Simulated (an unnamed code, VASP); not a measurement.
# How long does r²SCAN take for RbCaH3?

The system is a periodic cell of composition RbCaH3. A relaxation of cell and atoms at the r²SCAN+rVV10 level (10 atoms, 6×6×6 k mesh) took 19 s in the unnamed code, on 4 threads of an Arm Neoverse V2.

Starting cell: 10 atoms, edges of 6.324 Å, angles of 120°, 120° and 90°, 17.89 Å³ per atom. Relaxation of cell and atoms, computed with the unnamed code. Settings: plane waves to 500 eV with PAW; a 6×6×6 k mesh; no spin polarisation. r²SCAN+rVV10 took 19 s on 4 threads of an Arm Neoverse V2. Result: relaxed volume 18.15 Å³/atom, gap 3.71 eV.

The cell is the same as at the start above. Single point with forces, stress and fields on a grid, run with VASP 6.6.1. Settings: plane waves to 500 eV with PAW (Ca_sv, H, Rb_sv); a 6×6×6 k mesh; no spin polarisation; PBEsol. Result: gap 3.04 eV, pressure 0.0 GPa.

The r²SCAN+rVV10 run was launched with `dft run input.yaml --threads 4 --pin off --max-ram 4608MiB --backend cpu --events-out ev --progress --plain --runs-dir out`.

Times are wall-clock times, each measured once on a host shared with other jobs, which makes it rough. The unnamed code was a development build of December 2026, and later builds may differ in speed. Gaps are read on the k mesh, which can miss the band edges. Results belong to these settings; their convergence is not shown here.
